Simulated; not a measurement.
# Timings for C16H36Si16: PBE, B2PLYP and more

C16H36Si16 has 68 atoms, and is taken here with a charge of +1 and with spin multiplicity 2. A run at the B2PLYP/def2-SVP level (692 basis functions) finished in 20 s, on one NVIDIA H100 GPU and 4 threads of an AMD EPYC 7R13 (Zen 3), building on an earlier run. Every run below took under a minute.

Neighbour distances: Si–C 1.89 to 1.92 Å, Si–H 1.51 Å, C–H 1.11 Å. Single points, run with an electronic-structure code. Settings: def2-SVP (692 functions); unrestricted; no search from other starts; density fitting. Each one ran with one NVIDIA H100 GPU and 4 threads of an AMD EPYC 7R13 (Zen 3).

| Method | Energy (hartree) | Wall time | Notes |
| --- | --- | --- | --- |
| PBE-D4 | −5258.52659 | 12 s | started from an earlier run |
| PBE0-D4 | −5259.10636 | 26 s |  |
| B2PLYP | −5258.78290 | 20 s | 96 frozen orbitals; started from an earlier run |

No ratio to PBE-D4 is drawn for PBE0-D4 or B2PLYP, because of different settings or a start from an earlier run.

The B2PLYP run was launched with `dft run in.yaml --threads 4 --pin off --events-out ev --progress --plain --max-ram 46080MiB --backend cuda --devices 0, --max-vram 37GiB`.

Times are wall-clock times, each measured once on a host shared with other jobs, which makes it rough. Other jobs may have used the GPU too. The times of the program are those of a development build of December 2026. The results hold for the settings shown, and need not be converged.
